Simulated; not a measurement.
# Timings for SiNH3SF: r²SCANh and RPA@HF

SiNH3SF has 7 atoms, and is taken here with a charge of −1 and with spin multiplicity 1. A run at the RPA@HF/x2c-TZVPPall level (188 basis functions) needed 1.2 s, on 4 threads of an Intel Xeon 6975P-C (Granite Rapids). Every run below took under ten seconds.

Neighbour distances include: Si–S 2.11 Å, Si–F 1.60 Å, Si–N 1.69 Å, Si–H 1.48 Å. Single point, run with an electronic-structure code. Settings: x2c-TZVPPall (188 functions). RPA@HF (12 frozen orbitals) took 1.2 s on 4 threads of an Intel Xeon 6975P-C (Granite Rapids). Result: energy −845.05363 hartree, correlation energy −0.89766 hartree.

Another geometry was used too. Neighbour distances include: Si–S 2.13 Å, Si–F 1.57 Å, Si–N 1.72 Å, Si–H 1.44 Å. The geometry need not be a minimum. Single point with forces, run with an electronic-structure code. Settings: def2-TZVP (154 functions); density fitting. r²SCANh took 1.1 s on 4 threads of an Intel Xeon 6975P-C (Granite Rapids). Result: energy −844.21607 hartree.

The RPA@HF/x2c-TZVPPall run was launched with `dft run in.yaml --threads 4 --pin off --events-out ev --progress --plain --max-ram 10444MiB`.

Each time is the wall time of a single run on a host shared with other jobs, which makes it rough. The times of the program are those of a development build of December 2026. Unless noted, its times include a search for a lower state from other starts. Results belong to these settings; their convergence is not shown here.
